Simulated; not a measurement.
# Sc2IrZn: results and run times by method

The system is a crystal of composition Sc2IrZn. A relaxation of cell and atoms at the r²SCAN level (4 atoms, 12×12×12 k mesh) took 83 s, on 1 thread of an Arm Neoverse V2. Every run below took under five minutes.

Starting cell: 4 atoms, space group Fm-3m, edges of 4.617 Å, angles of 60°, 17.40 Å³ per atom. Relaxations of cell and atoms, computed with an electronic-structure code. Settings: a 12×12×12 k mesh; no spin polarisation.

| Method | Basis | Relaxed volume (Å³/atom) | Gap (eV) | Wall time | Hardware |
| --- | --- | --- | --- | --- | --- |
| PBE | PAW, 420 eV | 17.64 | none | 42 s | 1 thread, Arm Neoverse V1 |
| r²SCAN | PAW, 500 eV | 17.33 | none | 83 s | 1 thread, Arm Neoverse V2 |

No cost ratio is given, since the runs differ in hardware and settings.

The r²SCAN run was launched with `dft run input.yaml --threads 1 --pin off --max-ram 2560MiB --backend cpu --events-out ev --progress --plain --runs-dir out`.

Times are wall-clock times, each measured once on a shared host, where other jobs can slow it. The program was a development build of December 2026, and later builds may differ in speed. The results hold for the settings shown, and need not be converged.
